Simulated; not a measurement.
# What B97M-V and PBE0 cost for C2H6ClNOW

C2H6ClNOW has 12 atoms, and is taken here with a charge of +1 and with spin multiplicity 2. A run at the PBE0/def2-SVPD level (193 basis functions) took 32 s, on 2 threads of an Intel Xeon Platinum 8259CL (Cascade Lake). Every run below took under a minute.

Neighbour distances include: W–Cl 2.31 Å, W–O 1.70 Å, W–N 1.74 Å, W–C 2.11 Å. Single point, run with an electronic-structure code. Settings: def2-SVPD (193 functions); unrestricted; core potential. PBE0 took 32 s on 2 threads of an Intel Xeon Platinum 8259CL (Cascade Lake). Result: energy −736.18926 hartree.

Another geometry was used too. Neighbour distances include: W–Cl 2.29 Å, W–O 1.70 Å, W–N 1.74 Å, W–C 2.11 Å. Single point with forces, computed with an electronic-structure code. Settings: def2-TZVP (237 functions); unrestricted; core potential. B97M-V took 46 s on 4 threads of an Arm Neoverse V2. Result: energy −736.85565 hartree.

The PBE0/def2-SVPD run was launched with `dft run input.yaml --threads 2 --pin off --max-ram 6090MiB --events-out events.jsonl --progress --plain --runs-dir runs`.

Each time is the wall time of a single run on a host shared with other jobs, which makes it rough. The times of the program are those of a development build of December 2026. Unless noted, its times include a search for a lower state from other starts. The results hold for the settings shown, and need not be converged.
